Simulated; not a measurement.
# Timings for CH4ClSi: PBE, CCSD(T) and more

CH4ClSi has 7 atoms, and is taken here with a charge of +1 and with spin multiplicity 1. A run at the CCSD(T)/def2-TZVPP level (171 basis functions) took 23 s, on 2 threads of an Arm Neoverse V1. Every run below took under a minute.

Neighbour distances: Si–Cl 1.96 Å, Si–C 1.81 Å, Si–H 1.47 Å, C–H 1.09 to 1.10 Å. Single points, run with an electronic-structure code. Settings: def2-TZVPP (171 functions). Each one ran with 2 threads of an Arm Neoverse V1.
- PBE-D4: 1.8 s; energy −789.59413 hartree
- r²SCAN-D4: 3.8 s; energy −789.90440 hartree
- B3LYP-D4: 2.6 s; energy −790.03227 hartree
- PBE0-D4: 2.6 s; energy −789.66572 hartree, HOMO–LUMO gap 6.72 eV
- ωB97M-V: 8.0 s; energy −789.91703 hartree
- CCSD(T) (11 frozen orbitals): 23 s; energy −788.96051 hartree, correlation energy −0.52289 hartree

At the same numerical settings on the same kind of machine, r²SCAN-D4 took about 2.1 times as long as PBE-D4, ωB97M-V about 4.4 times and CCSD(T) about 13 times.

The CCSD(T) run was launched with `dft run in.yaml --threads 2 --pin off --events-out ev --progress --plain --max-ram 4352MiB`.

Times are wall-clock times, each measured once on a host shared with other jobs, which makes it rough. The program was a development build of December 2026, and later builds may differ in speed. Unless noted, its times include a search for a lower state from other starts. The results hold for the settings shown, and need not be converged.
